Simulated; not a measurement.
# What PBE and r²SCAN cost for NiAgF3

The system is a crystal of composition NiAgF3. A relaxation of cell and atoms at the r²SCAN level (5 atoms, 8×8×8 k mesh) took 3.8 min, on 1 thread of an Arm Neoverse N1. Every run below took under five minutes.

Starting cell: 5 atoms, space group Pm-3m, edges of 4.004 Å, angles of 90°, 12.84 Å³ per atom. Relaxations of cell and atoms, run with an electronic-structure code.
- PBE (plane waves to 420 eV with PAW; 10×10×10 mesh; no spin polarisation): 34 s on 1 thread of an AMD EPYC 7B13 (Zen 3); relaxed volume 12.57 Å³/atom, no gap
- r²SCAN (plane waves to 500 eV with PAW; 8×8×8 mesh; spin-polarised; also populations): 3.8 min on 1 thread of an Arm Neoverse N1; relaxed volume 12.32 Å³/atom, gap 1.19 eV, net moment 2.00 μB

No cost ratio is given, since the runs differ in hardware and settings.

The r²SCAN run was launched with `dft run input.yaml --threads 1 --pin off --max-ram 2560MiB --backend cpu --events-out ev --progress --plain --runs-dir out`.

Each time is the wall time of a single run on a host shared with other jobs, which makes it rough. The times of the program are those of a development build of December 2026. With spin, its times can include a search for a lower state. Gaps are read on the k mesh, which can miss the band edges. Some runs may not have reached the lowest state. The results hold for the settings shown, and need not be converged.
